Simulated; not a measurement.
# What HF and r²SCAN cost for SiNH2OF2

SiNH2OF2 (SMILES NO[Si+](F)F) has 7 atoms, and is taken here with a charge of +1 and with spin multiplicity 1. A run at the r²SCAN-D4/def2-SVP level (84 basis functions) finished in 1.8 s, on 1 thread of an Intel Xeon Platinum 8259CL (Cascade Lake). Every run below took under ten seconds.

Neighbour distances: Si–F 1.54 to 1.55 Å, Si–O 1.55 Å, N–O 1.42 Å, N–H 1.02 Å. Single points, computed with an electronic-structure code. Hardware for each run: 1 thread of an Intel Xeon Platinum 8259CL (Cascade Lake).
- r²SCAN-D4 (def2-SVP, 84 functions; no search from other starts): 1.8 s; energy −619.56724 hartree, HOMO–LUMO gap 3.03 eV
- HF (STO-3G, 31 functions): 0.26 s; energy −610.20172 hartree

No cost ratio is given, since the runs differ in settings.

The r²SCAN-D4/def2-SVP run was launched with `dft run input.yaml --threads 1 --pin off --max-ram 2610MiB --events-out events.jsonl --progress --plain --runs-dir runs`.

Times are wall-clock times, each measured once on a shared host, where other jobs can slow it. The times of the program are those of a development build of December 2026. Unless noted, its times include a search for a lower state from other starts. The results hold for the settings shown, and need not be converged.
